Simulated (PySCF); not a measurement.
# The cost of calculations on C6H5F2

C6H5F2 (SMILES FC1=CC(=[F+])CC=C1) has 13 atoms, and is taken here with a charge of +1 and with spin multiplicity 1. A run at the ωB97X-D3(BJ)/def2-TZVP level (278 basis functions) needed 21 s in PySCF, on 1 thread of an Arm Neoverse V1. Every run below took under a minute.

Neighbour distances: C–F 1.29 Å, C–C 1.36 to 1.47 Å, C–H 1.09 to 1.11 Å. TDDFT calculation with polarisability, computed with PySCF 2.14.0 (with in-house routines). Settings: def2-SVPD (206 functions); density fitting. CAM-B3LYP (6 singlets) took 29 s on 1 thread of an Arm Neoverse V1. Result: lowest singlet excitation 4.33 eV, HOMO–LUMO gap 7.35 eV.

The geometry is the same as above. Single point, run with PySCF 2.14.0 (with in-house routines). Settings: def2-TZVP (278 functions); density fitting. ωB97X-D3(BJ) took 21 s on 1 thread of an Arm Neoverse V1. Result: energy −431.31512 hartree, HOMO–LUMO gap 9.36 eV.

Each time is the wall time of a single run on a host shared with other jobs, which makes it rough. Results belong to these settings; their convergence is not shown here.
